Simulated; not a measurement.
# The cost of calculations on Be33Se32

The system is a supercell of composition Be33Se32 with a charge of +2 per cell. A run at the HSE06 level (65 atoms, 1×1×1 shifted k mesh) took 16 s, on one NVIDIA GB200 GPU and 8 threads of an Arm Neoverse V2.

Cell: 65 atoms, edges of 10.258 Å, angles of 90°, 16.60 Å³ per atom. Single point with forces, populations and analysis of states, computed with an electronic-structure code. Settings: plane waves to 420 eV with PAW; a 1×1×1 shifted k mesh; no spin polarisation; symmetry off. HSE06 took 16 s on one NVIDIA GB200 GPU and 8 threads of an Arm Neoverse V2. Result: gap 3.40 eV, largest force 0.080 eV/Å.

Starting cell: 65 atoms, edges of 10.258 Å, angles of 90°, 16.60 Å³ per atom. Its atoms' positions may differ from those above. Relaxation of the atoms, run with an electronic-structure code. Further output: populations. Settings: plane waves to 420 eV with PAW; a 1×1×1 shifted k mesh; no spin polarisation; symmetry off. PBEsol took 3.6 s on one NVIDIA GB200 GPU and 8 threads of an Arm Neoverse V2. Result: gap 2.48 eV.

The HSE06 run was launched with `dft run in.yaml --threads 8 --pin off --max-ram 118750MiB --runs-dir r --events-out ev --progress --plain --backend cuda --devices 0, --max-vram 170GiB`.

Each time is the wall time of a single run on a host shared with other jobs, which makes it rough. Other jobs may have used the GPU too. The times of the program are those of a development build of December 2026. Gaps lie between the cell's highest filled and lowest empty level on the k mesh. Results belong to these settings; their convergence is not shown here.
